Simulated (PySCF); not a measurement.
# What B3LYP and PBE0 cost for C6H5Se

C6H5Se (SMILES [Se-]c1ccccc1) has 12 atoms, and is taken here with a charge of −1 and with spin multiplicity 1. An NMR calculation at the PBE0/pcSseg-2 level (349 basis functions) needed 68 s in PySCF, on 1 thread of an Arm Neoverse V1. Every run below took under five minutes.

Neighbour distances: C–Se 1.87 Å, C–C 1.39 to 1.42 Å, C–H 1.09 to 1.10 Å. NMR calculation, run with PySCF 2.14.0 (with in-house routines). Settings: pcSseg-2 (349 functions); density fitting. PBE0 took 68 s on 1 thread of an Arm Neoverse V1. Result: mean C shielding 39.5 ppm, mean H shielding 24.32 ppm, HOMO–LUMO gap 4.27 eV.

Neighbour distances: C–Se 1.87 Å, C–C 1.39 to 1.42 Å, C–H 1.09 to 1.10 Å. TDDFT calculation with polarisability, run with PySCF 2.14.0 (with in-house routines). Settings: def2-SVPD (201 functions); density fitting; continuum solvent, chloroform. B3LYP (6 singlets) took 20 s on 1 thread of an AMD EPYC 7B13 (Zen 3). Result: lowest singlet excitation 3.65 eV, HOMO–LUMO gap 4.41 eV.

Each time is the wall time of a single run on a host shared with other jobs, which makes it rough. The results hold for the settings shown, and need not be converged.
